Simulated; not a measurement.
# How long does r²SCAN take for KC3O3?

The system is a periodic cell of composition KC3O3. A run at the r²SCAN level (28 atoms, 5×5×5 k mesh) finished in 2.6 min, on 2 threads of an Arm Neoverse V1. Every run below took under five minutes.

Starting cell: 28 atoms, space group Fddd, edges of 9.872, 8.896 and 7.336 Å, angles of 74.2°, 60.1° and 45.6°, 14.16 Å³ per atom. Relaxation of the atoms, computed with an electronic-structure code. Further output: populations and field gradients. Settings: plane waves to 420 eV with PAW; a 5×5×5 k mesh; no spin polarisation. PBE took 2.8 min on 2 threads of an Arm Neoverse V1. Result: gap 1.20 eV.

Cell: 28 atoms, space group Fddd, edges of 9.872, 8.896 and 7.336 Å, angles of 74.2°, 60.1° and 45.6°, 14.16 Å³ per atom. Single point with forces, stress, populations and field gradients, computed with an electronic-structure code. Settings: plane waves to 500 eV with PAW; a 5×5×5 k mesh; no spin polarisation. r²SCAN took 2.6 min on 2 threads of an Arm Neoverse V1. Result: gap 1.32 eV, pressure −1.3 GPa, largest force 0.560 eV/Å.

The forces show that the atoms are well away from equilibrium.

The r²SCAN run was launched with `dft run input.yaml --threads 2 --pin off --max-ram 5120MiB --backend cpu --events-out ev --progress --plain --runs-dir out`.

Times are wall-clock times, each measured once on a host shared with other jobs, which makes it rough. The times of the program are those of a development build of December 2026. Gaps are read on the k mesh, which can miss the band edges. Results belong to these settings; their convergence is not shown here.
